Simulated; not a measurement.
The cost of calculations on BeH2Se

BeH2Se has 4 atoms, and is taken here with a charge of +1 and with spin multiplicity 2. A run at the CCSD(T)/def2-QZVPP level (185 basis functions) needed 94 s, on 1 thread of an AMD EPYC 9R45 (Zen 5). Every run below took under five minutes.

Neighbour distances: Be–Se 2.04 Å, Se–H 1.47 Å, Be–H 1.33 Å. Single points, run with an electronic-structure code. Settings: def2-QZVPP (185 functions). Each run used 1 thread of an AMD EPYC 9R45 (Zen 5).

Method   Energy (hartree)  Correlation energy (hartree)  Wall time  Notes
BLYP     −2417.24928       –                             8.0 s      unrestricted
PBE      −2416.81561       –                             6.5 s      unrestricted
B97M-V   −2416.79866       –                             59 s       unrestricted
r²SCAN   −2417.18829       –                             11 s       unrestricted
HF       −2415.40490       –                             2.2 s      unrestricted
B3LYP    −2417.26215       –                             7.0 s      unrestricted
PBE0     −2416.89961       –                             3.0 s      unrestricted
ωB97M-V  −2417.06403       –                             8.0 s      unrestricted
B2PLYP   −2416.78241       –                             5.5 s      15 frozen orbitals; unrestricted
CCSD(T)  −2415.61959       −0.21951                      94 s       15 frozen orbitals; restricted open-shell

No ratio to PBE is drawn for the higher levels, because of different settings or searches for a lower state.

The CCSD(T) run was launched with:
    dft run in.yaml --threads 1 --pin off --events-out ev --progress --plain --max-ram 2393MiB

Each time is the wall time of a single run on a host shared with other jobs, which makes it rough. The program was a development build of December 2026, and later builds may differ in speed. Unless noted, its times include a search for a lower state from other starts. Results belong to these settings; their convergence is not shown here.
